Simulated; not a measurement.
# C4H8BN at 8 levels of theory: results, times and hardware

C4H8BN (SMILES BC(=CC)N=C) has 14 atoms, and is taken here as neutral and with spin multiplicity 1. A run at the CCSD(T)/def2-TZVPP level (298 basis functions) finished in 6.2 min, on 4 threads of an Intel Xeon Platinum 8559C (Emerald Rapids). Every run below took under ten minutes.

Neighbour distances include: C–N 1.26 to 1.42 Å, C–C 1.35 to 1.48 Å, B–C 1.53 Å, C–H 1.09 to 1.10 Å. Single points, run with an electronic-structure code. Each run used 4 threads of an Intel Xeon Platinum 8559C (Emerald Rapids).

| Method | Basis | Energy (hartree) | Correlation energy (hartree) | HOMO–LUMO gap (eV) | Dipole (D) | Wall time | Notes |
| --- | --- | --- | --- | --- | --- | --- | --- |
| PBE-D4 | def2-TZVPP (298 functions) | −236.54489 | – | 2.61 | 1.27 | 2.0 s | also forces |
| r²SCAN-D4 | def2-TZVPP (298 functions) | −236.71409 | – | 3.09 | 1.26 | 3.0 s | also forces |
| PBE0-D4 | def2-TZVPP (298 functions) | −236.57117 | – | 4.83 | – | 2.0 s |  |
| ωB97M-V | def2-TZVPP (298 functions) | −236.74552 | – | 9.00 | 1.17 | 7.5 s | also forces |
| ωB97X-V | def2-TZVPP (298 functions) | −236.78928 | – | 9.23 | – | 5.0 s |  |
| B2PLYP | def2-TZVPP (298 functions) | −236.64518 | – | – | – | 5.0 s | 6 frozen orbitals |
| MP2 | def2-QZVPP (582 functions) | −236.31199 | −1.01416 | – | – | 28 s | 6 frozen orbitals |
| CCSD(T) | def2-TZVPP (298 functions) | −236.33440 | −1.04727 | – | – | 6.2 min | 6 frozen orbitals |

At the same numerical settings on the same kind of machine, r²SCAN-D4/def2-TZVPP took about 1.5 times as long as PBE-D4/def2-TZVPP, and ωB97M-V/def2-TZVPP about 3.7 times. No ratio to PBE-D4/def2-TZVPP is drawn for the other higher levels, since the runs differ in settings.

The CCSD(T)/def2-TZVPP run was launched with `dft run in.yaml --threads 4 --pin off --events-out ev --progress --plain --max-ram 10444MiB`.

Each time is the wall time of a single run on a host shared with other jobs, which makes it rough. The program was a development build of December 2026, and later builds may differ in speed. Unless noted, its times include a search for a lower state from other starts. Results belong to these settings; their convergence is not shown here.
